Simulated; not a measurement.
# How long does CCSD(T) take for SiH4TeO3?

SiH4TeO3 (SMILES O[Si](O)(O)[TeH]) has 9 atoms, and is taken here as neutral and with spin multiplicity 1. A run at the CCSD(T)/def2-TZVPP level (241 basis functions) needed 9.5 s, on one NVIDIA H100 GPU and 2 threads of an AMD EPYC 7R13 (Zen 3).

Neighbour distances: Si–Te 2.49 Å, Si–O 1.63 to 1.64 Å, Te–H 1.66 Å, O–H 0.96 Å. Single points, computed with an electronic-structure code. Settings: core potential.

| Method | Basis | Energy (hartree) | Correlation energy (hartree) | HOMO–LUMO gap (eV) | Dipole (D) | Wall time | Hardware | Notes |
| --- | --- | --- | --- | --- | --- | --- | --- | --- |
| PBE-D4 | def2-TZVPP (241 functions) | −785.50728 | – | 4.23 | 0.92 | 3.4 s | 2 threads, AMD EPYC 7R13 (Zen 3) | also forces |
| r²SCAN-D4 | def2-TZVPP (241 functions) | −785.87201 | – | 4.72 | 0.96 | 6.0 s | 2 threads, AMD EPYC 7R13 (Zen 3) | also forces |
| B3LYP-D4 | def2-TZVPP (241 functions) | −786.01960 | – | 5.63 | 0.87 | 6.5 s | 2 threads, AMD EPYC 7R13 (Zen 3) | also forces |
| PBE0-D4 | def2-TZVPP (241 functions) | −785.55284 | – | 6.10 | – | 4.5 s | 2 threads, AMD EPYC 7R13 (Zen 3) |  |
| ωB97M-V | def2-TZVPP (241 functions) | −785.78631 | – | 10.02 | 0.92 | 15 s | 2 threads, AMD EPYC 7R13 (Zen 3) | also forces |
| B2PLYP | def2-TZVPP (241 functions) | −785.45993 | – | – | – | 8.0 s | 2 threads, AMD EPYC 7R13 (Zen 3) | 12 frozen orbitals |
| MP2 | def2-QZVPP (443 functions) | −784.71662 | −1.53237 | – | – | 7.5 s | 1 × NVIDIA H100 + 2 threads, AMD EPYC 7R13 (Zen 3) | 12 frozen orbitals |
| CCSD(T) | def2-TZVPP (241 functions) | −784.49483 | −1.33310 | – | – | 9.5 s | 1 × NVIDIA H100 + 2 threads, AMD EPYC 7R13 (Zen 3) | 12 frozen orbitals |

At the same numerical settings on the same kind of machine, r²SCAN-D4/def2-TZVPP took about 1.8 times as long as PBE-D4/def2-TZVPP, and ωB97M-V/def2-TZVPP about 4.5 times. No ratio to PBE-D4/def2-TZVPP is drawn for some of the others, since the runs differ in hardware or settings.

Neighbour distances at the start: Si–Te 2.47 Å, Si–O 1.62 to 1.63 Å, Te–H 1.64 Å, O–H 0.95 Å. Geometry optimisation, run with an electronic-structure code. Settings: def2-TZVP (204 functions); core potential. PBE0-D4 took 23 s on one NVIDIA H100 GPU and 2 threads of an AMD EPYC 7R13 (Zen 3). Result: energy −785.54771 hartree, dipole 0.87 D.

The CCSD(T)/def2-TZVPP run was launched with `dft run in.yaml --threads 2 --pin off --events-out ev --progress --plain --max-ram 32768MiB --backend cuda --devices 0, --max-vram 18GiB`.

Times are wall-clock times, each measured once on a shared host, where other jobs can slow it. Other jobs may have used the GPU too. The times of the program are those of a development build of December 2026. Unless noted, its times include a search for a lower state from other starts. The results hold for the settings shown, and need not be converged.
